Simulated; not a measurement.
C4H7F3OSi: results and run times by method

C4H7F3OSi (SMILES C=CC(F)(OC)[SiH](F)F) has 16 atoms, and is taken here as neutral and with spin multiplicity 1. A run at the CCSD(T)/def2-SVP level (165 basis functions) took 93 s, on 4 threads of an Arm Neoverse V1. Every run below took under five minutes.

Neighbour distances include: Si–F 1.61 Å, Si–C 1.90 Å, C–F 1.39 Å, C–O 1.38 to 1.41 Å. Single points, run with an electronic-structure code. Each one ran with 4 threads of an Arm Neoverse V1.

Method   Basis                       Energy (hartree)  Correlation energy (hartree)  Wall time  Notes
MP2      def2-TZVPP (388 functions)  −819.75261        −1.75455                      16 s       13 frozen orbitals
CCSD(T)  def2-SVP (165 functions)    −818.70253        −1.46265                      93 s       13 frozen orbitals

No cost ratio is given, since the runs differ in settings.

Another geometry was used too. Neighbour distances include: Si–F 1.60 Å, Si–C 1.93 Å, C–F 1.41 Å, C–O 1.39 to 1.42 Å. Single point, computed with an electronic-structure code. Settings: def2-SVP (165 functions); no search from other starts. r²SCAN-D4 took 2.7 s on 4 threads of an Arm Neoverse V1. Result: energy −820.18377 hartree.

The CCSD(T)/def2-SVP run was launched with:
    dft run input.yaml --threads 4 --pin off --max-ram 7830MiB --events-out events.jsonl --progress --plain --runs-dir runs

Times are wall-clock times, each measured once on a host shared with other jobs, which makes it rough. The times of the program are those of a development build of December 2026. Unless noted, its times include a search for a lower state from other starts. Results belong to these settings; their convergence is not shown here.
